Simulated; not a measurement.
# What PBE and PBE0 cost for Si17H25

Si17H25 has 42 atoms, and is taken here with a charge of +1 and with spin multiplicity 1. A run at the PBE0-D4/def2-TZVP level (779 basis functions) needed 6.0 s, on one NVIDIA H100 GPU and 2 threads of an AMD EPYC 7R13 (Zen 3). Every run below took under ten seconds.

Neighbour distances: Si–Si 2.35 to 2.41 Å, Si–H 1.51 to 1.52 Å. No bond of normal length joins Si17H24 and H, which come within 1.84 Å. Single points, computed with an electronic-structure code. Settings: no search from other starts; density fitting. Hardware for each run: one NVIDIA H100 GPU and 2 threads of an AMD EPYC 7R13 (Zen 3).
- PBE-D4 (def2-TZVP, 779 functions; started from an earlier run): 4.6 s; energy −4933.94309 hartree, HOMO–LUMO gap 0.74 eV
- PBE0-D4 (def2-TZVP, 779 functions): 6.0 s; energy −4934.41769 hartree, HOMO–LUMO gap 2.03 eV
- ωB97M-V (def2-mTZVPP, 584 functions): 9.0 s; energy −4935.89777 hartree

No ratio to PBE-D4/def2-TZVP is drawn for PBE0-D4/def2-TZVP or ωB97M-V/def2-mTZVPP, since the runs differ in settings.

The PBE0-D4/def2-TZVP run was launched with `dft run in.yaml --threads 2 --pin off --events-out ev --progress --plain --max-ram 32768MiB --backend cuda --devices 0, --max-vram 18GiB`.

Times are wall-clock times, each measured once on a shared host, where other jobs can slow it. Other jobs may have used the GPU too. The program was a development build of December 2026, and later builds may differ in speed. The results hold for the settings shown, and need not be converged.
